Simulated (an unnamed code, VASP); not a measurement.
# NaGeH5: results and run times by method

The system is a crystal of composition NaGeH5. A relaxation of cell and atoms at the r²SCAN+rVV10 level (7 atoms, 8×8×8 k mesh) needed 39 s in the unnamed code, on 4 threads of an Arm Neoverse V2.

Starting cell: 7 atoms, space group Immm, edges of 5.718 Å, angles of 145.5°, 105.6° and 84.7°, 14.17 Å³ per atom. Relaxation of cell and atoms, computed with the unnamed code. Settings: plane waves to 500 eV with PAW; an 8×8×8 k mesh; no spin polarisation. r²SCAN+rVV10 took 39 s on 4 threads of an Arm Neoverse V2. Result: relaxed volume 13.35 Å³/atom, gap 0.96 eV.

The cell is the same as at the start above. Single point with forces, stress and fields on a grid, run with VASP 6.6.1. Settings: plane waves to 500 eV with PAW (Ge_d, H, Na_pv); an 8×8×8 k mesh; no spin polarisation; PBEsol. Result: gap 0.70 eV, pressure −0.1 GPa, largest force 0.024 eV/Å.

The r²SCAN+rVV10 run was launched with `dft run input.yaml --threads 4 --pin off --max-ram 4608MiB --backend cpu --events-out ev --progress --plain --runs-dir out`.

Times are wall-clock times, each measured once on a host shared with other jobs, which makes it rough. The times of the unnamed code are those of a development build of December 2026. Gaps are read on the k mesh, which can miss the band edges. Results belong to these settings; their convergence is not shown here.
